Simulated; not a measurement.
# The cost of calculations on FeNi3

The system is a crystal of composition FeNi3. A relaxation of cell and atoms at the r²SCAN level (8 atoms, 8×8×8 k mesh) finished in 6.5 min, on 1 thread of a virtual AMD Turin (Zen 5). Every run below took under ten minutes.

Starting cell: 8 atoms, space group Pm-3n, edges of 4.451 Å, angles of 90°, 11.02 Å³ per atom. Relaxations of cell and atoms, run with an electronic-structure code. Further output: populations. Settings: spin-polarised.

| Method | Basis | k mesh | Relaxed volume (Å³/atom) | Gap (eV) | Net moment (μB) | Wall time | Hardware |
| --- | --- | --- | --- | --- | --- | --- | --- |
| PBE | PAW, 420 eV | 4×4×4 | 11.36 | none | 9.05 | 57 s | 1 thread, Arm Neoverse V1 |
| r²SCAN | PAW, 500 eV | 8×8×8 | 11.05 | none | 9.63 | 6.5 min | 1 thread, virtual AMD Turin (Zen 5) |

No ratio is drawn from the two times, since the runs differ in hardware and settings.

The r²SCAN run was launched with `dft run input.yaml --threads 1 --pin off --max-ram 3072MiB --backend cpu --events-out ev --progress --plain --runs-dir out`.

Times are wall-clock times, each measured once on a shared host, where other jobs can slow it. The times of the program are those of a development build of December 2026. With spin, its times can include a search for a lower state. Some runs may not have reached the lowest state. Results belong to these settings; their convergence is not shown here.
